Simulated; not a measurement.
# What revPBE and B3LYP cost for CH8BNO

CH8BNO has 12 atoms, and is taken here as neutral and with spin multiplicity 1. A geometry optimisation at the B3LYP/def2-SVP level (96 basis functions) needed 25 s, on 2 threads of an Arm Neoverse V1.

Neighbour distances at the start include: B–O 1.39 Å, B–C 1.57 Å, O–H 0.97 Å, N–H 1.02 to 1.03 Å. No bond of normal length joins CH5BO and NH3, which come within 2.21 Å. Geometry optimisation, computed with an electronic-structure code. Settings: def2-SVP (96 functions). B3LYP took 25 s on 2 threads of an Arm Neoverse V1. Result: energy −197.65690 hartree, dipole 1.63 D.

Neighbour distances at the start include: B–O 1.38 Å, B–C 1.60 Å, O–H 0.98 Å, N–H 1.03 to 1.04 Å. No bond of normal length joins CH5BO and NH3, which come within 2.14 Å. Geometry optimisation, run with an electronic-structure code. Settings: 6-31G* (76 functions). revPBE took 45 s on 1 thread of an Intel Xeon Platinum 8488C (Sapphire Rapids). Result: energy −197.72226 hartree, dipole 4.79 D.

The B3LYP/def2-SVP run was launched with `dft run input.yaml --threads 2 --pin off --max-ram 3072MiB --backend cpu --events-out ev --progress --plain --runs-dir out`.

Each time is the wall time of a single run on a shared host, where other jobs can slow it. The program was a development build of December 2026, and later builds may differ in speed. Unless noted, its times include a search for a lower state from other starts. Results belong to these settings; their convergence is not shown here.
